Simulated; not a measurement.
# How long does PBE0 take for Ge2Sb?

Ge2Sb has 3 atoms, and is taken here with a charge of −1 and with spin multiplicity 1. A run at the PBE0-D4/def2-TZVPD level (164 basis functions) needed 3.1 s, on 4 threads of an Arm Neoverse V1, building on an earlier run. Every run below took under ten seconds.

Neighbour distances: Ge–Sb 2.54 to 2.55 Å, Ge–Ge 2.58 Å. Single points, run with an electronic-structure code. Settings: def2-TZVPD (164 functions); no search from other starts; core potential; started from an earlier run. Each run used 4 threads of an Arm Neoverse V1.

| Method | Energy (hartree) | HOMO–LUMO gap (eV) | Wall time |
| --- | --- | --- | --- |
| PBE-D4 | −4393.74575 | 1.31 | 1.6 s |
| r²SCAN-D4 | −4394.43752 | 1.52 | 3.8 s |
| PBE0-D4 | −4393.85107 | 2.75 | 3.1 s |

No ratio to PBE-D4 is drawn for r²SCAN-D4 or PBE0-D4, because of a start from an earlier run. The highest filled level lies above zero in at least one run, where the extra charge is then held only by the finite basis.

The PBE0-D4 run was launched with `dft run in.yaml --threads 4 --pin off --events-out ev --progress --plain --max-ram 3916MiB`.

Times are wall-clock times, each measured once on a shared host, where other jobs can slow it. The program was a development build of December 2026, and later builds may differ in speed. The results hold for the settings shown, and need not be converged.
